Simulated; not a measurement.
# How long does HSE06 take for NaAl35N36H?

The system is a supercell of composition NaAl35N36H with a charge of −1 per cell. A run at the HSE06 level (73 atoms, 1×1×1 shifted k mesh) took 93 s, on 8 threads of an Arm Neoverse V2, building on an earlier run. Every run below took under five minutes.

Cell: 73 atoms, edges of 9.389, 9.389 and 10.035 Å, angles of 90°, 90° and 120°, 10.49 Å³ per atom. Single points with forces, run with an electronic-structure code. Settings: no spin polarisation. Each one ran with 8 threads of an Arm Neoverse V2.

| Method | Basis | k mesh | Gap (eV) | Largest force (eV/Å) | Wall time | Notes |
| --- | --- | --- | --- | --- | --- | --- |
| PBE | PAW (an earlier set), 420 eV | 2×2×2 shifted | 3.92 | 0.111 | 28 s | started from an earlier run; also populations and analysis of states |
| r²SCAN | PAW (an earlier set), 500 eV | 1×1×1 shifted | 5.01 | 0.438 | 12 s |  |
| HSE06 | PAW (an earlier set), 420 eV | 1×1×1 shifted | 5.77 | 0.449 | 93 s | started from an earlier run; also populations and analysis of states |

No ratio to PBE is drawn for r²SCAN or HSE06, since the runs differ in settings.

The HSE06 run was launched with `dft run input.yaml --threads 8 --pin off --max-ram 19783MiB --backend cpu --events-out ev --progress --plain --runs-dir out`.

Each time is the wall time of a single run on a shared host, where other jobs can slow it. The times of the program are those of a development build of December 2026. Gaps lie between the cell's highest filled and lowest empty level on the k mesh. The 1×1×1 mesh is coarse, and a denser one would cost more. The results hold for the settings shown, and need not be converged.
